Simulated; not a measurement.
# Timings for Be2MnRh: PBE and r²SCAN

The system is a crystal of composition Be2MnRh. A relaxation of cell and atoms at the r²SCAN level (4 atoms, 14×14×14 k mesh) took 87 s, on 1 thread of an Arm Neoverse V2. Every run below took under five minutes.

Starting cell: 4 atoms, space group Fm-3m, edges of 3.911 Å, angles of 60°, 10.57 Å³ per atom. Relaxations of cell and atoms, run with an electronic-structure code. Further output: populations. Settings: a 14×14×14 k mesh; spin-polarised.
- PBE (plane waves to 420 eV with PAW): 49 s on 1 thread of an Arm Neoverse V1; relaxed volume 10.53 Å³/atom, no gap, net moment 3.11 μB
- r²SCAN (plane waves to 500 eV with PAW): 87 s on 1 thread of an Arm Neoverse V2; relaxed volume 10.55 Å³/atom, no gap, net moment 3.33 μB

No ratio is drawn from the two times, since the runs differ in hardware and settings.

The r²SCAN run was launched with `dft run input.yaml --threads 1 --pin off --max-ram 2560MiB --backend cpu --events-out ev --progress --plain --runs-dir out`.

Each time is the wall time of a single run on a shared host, where other jobs can slow it. The times of the program are those of a development build of December 2026. With spin, its times can include a search for a lower state. Some runs may not have reached the lowest state. Results belong to these settings; their convergence is not shown here.
